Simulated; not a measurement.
# How long does r²SCAN take for Ru7Al?

The system is a crystal of composition Ru7Al. A run at the r²SCAN level (8 atoms, 8×8×8 k mesh) finished in 2.6 min, on 1 thread of an Arm Neoverse V1. Every run below took under ten minutes.

Cell: 8 atoms, space group Fmm2, edges of 6.383, 5.438 and 5.102 Å, angles of 74.5°, 55.2° and 50.4°, 13.83 Å³ per atom. Single points with forces and stress, computed with an electronic-structure code. Settings: an 8×8×8 k mesh; no spin polarisation. Hardware for each run: 1 thread of an Arm Neoverse V1.
- PBE (plane waves to 420 eV with PAW; also bands on a path, DOS, Bader charges, populations and fields on a grid): 7.2 min; no gap, pressure 0.0 GPa, largest force 0.005 eV/Å
- r²SCAN (plane waves to 500 eV with PAW): 2.6 min; no gap, pressure −5.9 GPa, largest force 0.073 eV/Å

No ratio is drawn from the two times, since the runs differ in settings.

The r²SCAN run was launched with `dft run input.yaml --threads 1 --pin off --max-ram 2560MiB --backend cpu --events-out ev --progress --plain --runs-dir out`.

Times are wall-clock times, each measured once on a shared host, where other jobs can slow it. The times of the program are those of a development build of December 2026. The results hold for the settings shown, and need not be converged.
